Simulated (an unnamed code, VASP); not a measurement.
# BeSc2Te4: results and run times by method

The system is a crystal of composition BeSc2Te4. A relaxation of cell and atoms at the r²SCAN+rVV10 level (7 atoms, 6×6×6 k mesh) needed 3.0 min in the unnamed code, on 4 threads of an Arm Neoverse V1.

Starting cell: 7 atoms, space group I-4, edges of 7.397 Å, angles of 131.5°, 131.5° and 71.1°, 31.79 Å³ per atom. Relaxation of cell and atoms, run with the unnamed code. Settings: plane waves to 500 eV with PAW; a 6×6×6 k mesh; no spin polarisation. r²SCAN+rVV10 took 3.0 min on 4 threads of an Arm Neoverse V1. Result: relaxed volume 32.73 Å³/atom, gap 1.56 eV.

Starting cell: 7 atoms, space group I-4, edges of 7.113 Å, angles of 131°, 131° and 71.8°, 28.66 Å³ per atom. Relaxation of cell and atoms, run with VASP 6.6.1. Settings: plane waves to 600 eV with PAW (Be, Sc_sv, Te); a 6×6×6 k mesh; no spin polarisation; PBEsol. Result: relaxed volume 31.90 Å³/atom, gap 1.26 eV.

The r²SCAN+rVV10 run was launched with `dft run input.yaml --threads 4 --pin off --max-ram 4608MiB --backend cpu --events-out ev --progress --plain --runs-dir out`.

Times are wall-clock times, each measured once on a host shared with other jobs, which makes it rough. The unnamed code was a development build of December 2026, and later builds may differ in speed. Gaps are read on the k mesh, which can miss the band edges. The results hold for the settings shown, and need not be converged.
